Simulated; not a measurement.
# Si48C47Cl: results and run times by method

The system is a supercell of composition Si48C47Cl with a charge of −2 per cell. A run at the HSE06 level (96 atoms, 1×1×1 shifted k mesh) needed 5.3 min, on 8 threads of an Intel Xeon Platinum 8259CL (Cascade Lake), building on an earlier run.

Cell: 96 atoms, edges of 10.718, 10.718 and 10.129 Å, angles of 90°, 90° and 120°, 10.50 Å³ per atom. Single points with forces, run with an electronic-structure code. Settings: spin-polarised; total moment held. Each one ran with 8 threads of an Intel Xeon Platinum 8259CL (Cascade Lake).

| Method | Basis | k mesh | Gap (eV) | Largest force (eV/Å) | Net moment (μB) | Wall time | Notes |
| --- | --- | --- | --- | --- | --- | --- | --- |
| PBE | PAW (an earlier set), 420 eV | 2×2×2 shifted | 0.06 | 0.169 | 1.00 | 86 s | started from an earlier run; also populations, field gradients and analysis of states |
| r²SCAN | PAW (an earlier set), 500 eV | 1×1×1 shifted | 0.85 | 0.297 | 1.00 | 54 s |  |
| HSE06 | PAW (an earlier set), 420 eV | 1×1×1 shifted | – | 0.289 | – | 5.3 min | started from an earlier run; also populations, field gradients and analysis of states |

No ratio to PBE is drawn for r²SCAN or HSE06, since the runs differ in settings. At one k point in this cell, the results of HSE06 may be off.

The HSE06 run was launched with `dft run input.yaml --threads 8 --pin off --max-ram 18841MiB --backend cpu --events-out ev --progress --plain --runs-dir out`.

Times are wall-clock times, each measured once on a shared host, where other jobs can slow it. The program was a development build of December 2026, and later builds may differ in speed. With spin, its times can include a search for a lower state. Gaps lie between the cell's highest filled and lowest empty level on the k mesh. Results belong to these settings; their convergence is not shown here.
